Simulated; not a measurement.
# The cost of calculations on Sc2Al3As3

The system is a crystal of composition Sc2Al3As3. A run at the r²SCAN level (8 atoms, 12×12×4 k mesh) took 71 s, on 1 thread of an Arm Neoverse V1. Every run below took under five minutes.

Cell: 8 atoms, space group P-3m1, edges of 3.768, 3.768 and 13.129 Å, angles of 90°, 90° and 120°, 20.18 Å³ per atom. Single points with forces and stress, run with an electronic-structure code. Settings: no spin polarisation. Each run used 1 thread of an Arm Neoverse V1.
- PBE (plane waves to 420 eV with PAW; 6×6×2 mesh): 8.0 s; no gap, pressure 0.0 GPa, largest force 0.042 eV/Å
- r²SCAN (plane waves to 500 eV with PAW; 12×12×4 mesh): 71 s; no gap, pressure −1.0 GPa, largest force 0.146 eV/Å

No ratio is drawn from the two times, since the runs differ in settings.

The r²SCAN run was launched with `dft run input.yaml --threads 1 --pin off --max-ram 2560MiB --backend cpu --events-out ev --progress --plain --runs-dir out`.

Each time is the wall time of a single run on a shared host, where other jobs can slow it. The program was a development build of December 2026, and later builds may differ in speed. Results belong to these settings; their convergence is not shown here.
